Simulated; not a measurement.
# Timings for HgCdO2: PBEsol and r²SCAN

The system is a crystal of composition HgCdO2. A relaxation of cell and atoms at the r²SCAN+rVV10 level (8 atoms, 8×8×8 k mesh) finished in 72 s, on 2 threads of an AMD EPYC 7R13 (Zen 3). Every run below took under five minutes.

Starting cell: 8 atoms, space group I4_1/amd, edges of 5.927 Å, angles of 133.3°, 133.3° and 68.2°, 13.55 Å³ per atom. Relaxation of cell and atoms, run with an electronic-structure code. Settings: plane waves to 500 eV with PAW; an 8×8×8 k mesh; no spin polarisation. r²SCAN+rVV10 took 72 s on 2 threads of an AMD EPYC 7R13 (Zen 3). Result: relaxed volume 13.55 Å³/atom, no gap.

Starting cell: 8 atoms, space group I4_1/amd, edges of 6.417 Å, angles of 132.8°, 132.8° and 68.9°, 17.43 Å³ per atom. Relaxation of cell and atoms, run with an electronic-structure code. Further output: fields on a grid. Settings: plane waves to 420 eV with PAW; a 6×6×6 k mesh; no spin polarisation. PBEsol took 43 s on 2 threads of an AMD EPYC 7R13 (Zen 3). Result: relaxed volume 13.55 Å³/atom, no gap.

The r²SCAN+rVV10 run was launched with `dft run input.yaml --threads 2 --pin off --max-ram 20275MiB --backend cpu --events-out ev --progress --plain --runs-dir out`.

Each time is the wall time of a single run on a host shared with other jobs, which makes it rough. The program was a development build of December 2026, and later builds may differ in speed. Results belong to these settings; their convergence is not shown here.
